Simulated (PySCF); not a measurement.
# What TPSS and M06-L cost for SmH4O4

SmH4O4 has 9 atoms, and is taken here with a charge of −1 and with spin multiplicity 1. A run at the M06-L level (109 basis functions) needed 10 s in PySCF, on 2 threads of an Arm Neoverse V2, building on an earlier run. Every run below took under a minute.

Neighbour distances: Sm–O 2.16 Å, O–H 0.95 Å. Single points with forces, computed with PySCF 2.14.0. Settings: Sm lcecp-1-SVP with ECP51, O def2-SVP, H def2-SVP (109 functions); density fitting; 5 f electrons in the core, outside the multiplicity; started from an earlier run. Hardware for each run: 2 threads of an Arm Neoverse V2.
- M06-L: 10 s; energy −338.00495 hartree, HOMO–LUMO gap 5.40 eV
- TPSS: 10 s; energy −338.07562 hartree, HOMO–LUMO gap 4.37 eV

No cost ratio is given, because of a start from an earlier run.

The M06-L run was launched with `OMP_NUM_THREADS=2 python run.py`.

Times are wall-clock times, each measured once on a host shared with other jobs, which makes it rough. The results hold for the settings shown, and need not be converged.
